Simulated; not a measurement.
How long does MP2 take for C48H24ClFeN8?

C48H24ClFeN8 has 82 atoms, and is taken here as neutral and with spin multiplicity 2. A run at the MP2/def2-SVP level (953 basis functions) finished in 55 s, on one NVIDIA H100 GPU and 11 threads of an AMD EPYC 7R13 (Zen 3), building on an earlier run. Every run below took under five minutes.

Neighbour distances include: Fe–Cl 2.17 Å, Fe–N 1.94 to 1.95 Å, C–N 1.32 to 1.39 Å, C–C 1.39 to 1.46 Å. Single points, run with an electronic-structure code. Settings: unrestricted; no search from other starts. Each one ran with one NVIDIA H100 GPU and 11 threads of an AMD EPYC 7R13 (Zen 3).

Method     Basis                       Energy (hartree)  Correlation energy (hartree)  Wall time  Notes
PBE-D4     def2-TZVP (1962 functions)  −4003.57116       –                             42 s       density fitting; started from an earlier run
r²SCAN-D4  def2-TZVP (1962 functions)  −4005.37394       –                             42 s       density fitting; started from an earlier run
HF         STO-3G (331 functions)      −3943.38309       –                             15 s
BHLYP-D4   def2-TZVP (1962 functions)  −4005.26211       –                             1.8 min    density fitting; started from an earlier run
PBE0-D4    def2-TZVP (1962 functions)  −4003.66232       –                             80 s       density fitting; started from an earlier run
MP2        def2-SVP (953 functions)    −3994.82271       −7.41672                      55 s       66 frozen orbitals; started from an earlier run

No ratio to PBE-D4/def2-TZVP is drawn for the higher levels, because of different settings or a start from an earlier run. ⟨S²⟩ of the unrestricted determinant reaches 11.05, against 0.75 for a pure spin state.

The MP2/def2-SVP run was launched with:
    dft run in.yaml --threads 11 --pin off --events-out ev --progress --plain --max-ram 174080MiB --backend cuda --devices 0, --max-vram 75GiB

Times are wall-clock times, each measured once on a shared host, where other jobs can slow it. The times of the program are those of a development build of December 2026. Results belong to these settings; their convergence is not shown here.
